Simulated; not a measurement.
# C3H6BFSi: results and run times by method

C3H6BFSi (SMILES C=C=C([SiH3])BF) has 12 atoms, and is taken here as neutral and with spin multiplicity 1. A run at the CCSD(T)/def2-TZVPP level (281 basis functions) needed 4.8 min, on 4 threads of an Arm Neoverse V2.

Neighbour distances include: Si–C 1.87 Å, B–F 1.33 Å, C–C 1.30 to 1.31 Å, B–C 1.54 Å. Single points, computed with an electronic-structure code. Each one ran with 4 threads of an Arm Neoverse V2.

| Method | Basis | Energy (hartree) | Correlation energy (hartree) | HOMO–LUMO gap (eV) | Dipole (D) | Wall time | Notes |
| --- | --- | --- | --- | --- | --- | --- | --- |
| PBE-D4 | def2-TZVPP (281 functions) | −531.77768 | – | 3.90 | 1.77 | 3.2 s | also forces |
| r²SCAN-D4 | def2-TZVPP (281 functions) | −532.06418 | – | 4.34 | 1.85 | 6.5 s | also forces |
| PBE0-D4 | def2-TZVPP (281 functions) | −531.82390 | – | 6.02 | – | 3.8 s |  |
| ωB97M-V | def2-TZVPP (281 functions) | −532.10457 | – | 10.25 | 1.86 | 15 s | also forces |
| ωB97X-V | def2-TZVPP (281 functions) | −532.09718 | – | 10.52 | – | 9.5 s |  |
| B2PLYP | def2-TZVPP (281 functions) | −531.91408 | – | – | – | 7.5 s | 10 frozen orbitals |
| MP2 | def2-QZVPP (535 functions) | −531.29187 | −1.00126 | – | – | 31 s | 10 frozen orbitals |
| CCSD(T) | def2-TZVPP (281 functions) | −531.29063 | −1.01949 | – | – | 4.8 min | 10 frozen orbitals |

On like hardware and at like settings, r²SCAN-D4/def2-TZVPP took about 2.1 times as long as PBE-D4/def2-TZVPP, and ωB97M-V/def2-TZVPP about 4.6 times. No ratio to PBE-D4/def2-TZVPP is drawn for the other higher levels, since the runs differ in settings.

The CCSD(T)/def2-TZVPP run was launched with `dft run in.yaml --threads 4 --pin off --events-out ev --progress --plain --max-ram 10444MiB`.

Times are wall-clock times, each measured once on a host shared with other jobs, which makes it rough. The times of the program are those of a development build of December 2026. Unless noted, its times include a search for a lower state from other starts. Results belong to these settings; their convergence is not shown here.
